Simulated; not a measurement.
CaGeNH2F: results and run times by method

CaGeNH2F has 6 atoms, and is taken here as neutral and with spin multiplicity 1. A run at the CCSD(T)/def2-TZVP level (158 basis functions) took 74 s, on 2 threads of an Arm Neoverse V1. Every run below took under five minutes.

Neighbour distances include: Ca–Ge 3.16 Å, Ge–F 1.96 Å, Ge–N 1.79 Å, Ca–F 2.20 Å. Single points, run with an electronic-structure code. Each one ran with 2 threads of an Arm Neoverse V1.

Method   Basis                       Energy (hartree)  Correlation energy (hartree)  HOMO–LUMO gap (eV)  Dipole (D)  Wall time  Notes
PBE0     def2-TZVPD (185 functions)  −2909.94896       –                             3.97                3.87        7.8 s      also forces
CCSD(T)  def2-TZVP (158 functions)   −2908.29338       −0.96047                      –                   –           74 s       16 frozen orbitals

No cost ratio is given, since the runs differ in settings.

The CCSD(T)/def2-TZVP run was launched with:
    dft run input.yaml --threads 2 --pin off --max-ram 4350MiB --events-out events.jsonl --progress --plain --runs-dir runs

Times are wall-clock times, each measured once on a host shared with other jobs, which makes it rough. The times of the program are those of a development build of December 2026. Unless noted, its times include a search for a lower state from other starts. Results belong to these settings; their convergence is not shown here.
